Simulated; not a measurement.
The cost of calculations on C2H3B

C2H3B has 6 atoms, and is taken here with a charge of +1 and with spin multiplicity 2. A run at the r²SCAN-D4/def2-SVP level (57 basis functions) took 2.0 s, on 1 thread of an AMD EPYC 7R43 (Zen 3). Every run below took under ten seconds.

Neighbour distances: C–C 1.27 Å, B–C 1.44 to 1.71 Å, C–H 1.07 Å, B–H 1.15 Å. No bond of normal length joins C2H2B and H, which come within 7.45 Å. Single points, computed with an electronic-structure code. Settings: unrestricted. Each one ran with 1 thread of an AMD EPYC 7R43 (Zen 3).

Method     Basis                    Energy (hartree)  Wall time  Notes
r²SCAN-D4  def2-SVP (57 functions)  −102.15970        2.0 s      no search from other starts
HF         STO-3G (18 functions)    −100.39553        0.28 s

No ratio is drawn from the two times, since the runs differ in settings. ⟨S²⟩ of the unrestricted determinant reaches 1.12, against 0.75 for a pure spin state.

The r²SCAN-D4/def2-SVP run was launched with:
    dft run input.yaml --threads 1 --pin off --max-ram 2610MiB --events-out events.jsonl --progress --plain --runs-dir runs

Times are wall-clock times, each measured once on a host shared with other jobs, which makes it rough. The program was a development build of December 2026, and later builds may differ in speed. Unless noted, its times include a search for a lower state from other starts. The results hold for the settings shown, and need not be converged.
